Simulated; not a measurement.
# CH7BFNO: results and run times by method

CH7BFNO has 12 atoms, and is taken here as neutral and with spin multiplicity 1. A geometry optimisation at the B3LYP/6-31G* level (89 basis functions) finished in 37 s, on 2 threads of an Arm Neoverse V2. Every run below took under a minute.

Neighbour distances at the start include: B–O 1.40 Å, B–N 1.41 Å, B–C 1.58 Å, F–H 0.93 Å. No bond of normal length joins CH6BNO and HF, which come within 2.20 Å. Geometry optimisation, computed with an electronic-structure code. Settings: 6-31G* (89 functions). B3LYP took 37 s on 2 threads of an Arm Neoverse V2. Result: energy −297.08285 hartree, dipole 4.99 D.

Neighbour distances at the start include: B–O 1.40 Å, B–N 1.41 Å, B–C 1.58 Å, F–H 0.92 Å. No bond of normal length joins CH6BNO and HF, which come within 2.20 Å. Geometry optimisation, run with an electronic-structure code. Settings: 6-31G* (89 functions). HF took 50 s on 1 thread of an Arm Neoverse V1. Result: energy −295.47604 hartree, dipole 5.19 D.

The B3LYP run was launched with `dft run input.yaml --threads 2 --pin off --max-ram 3072MiB --backend cpu --events-out ev --progress --plain --runs-dir out`.

Each time is the wall time of a single run on a host shared with other jobs, which makes it rough. The program was a development build of December 2026, and later builds may differ in speed. Unless noted, its times include a search for a lower state from other starts. Results belong to these settings; their convergence is not shown here.
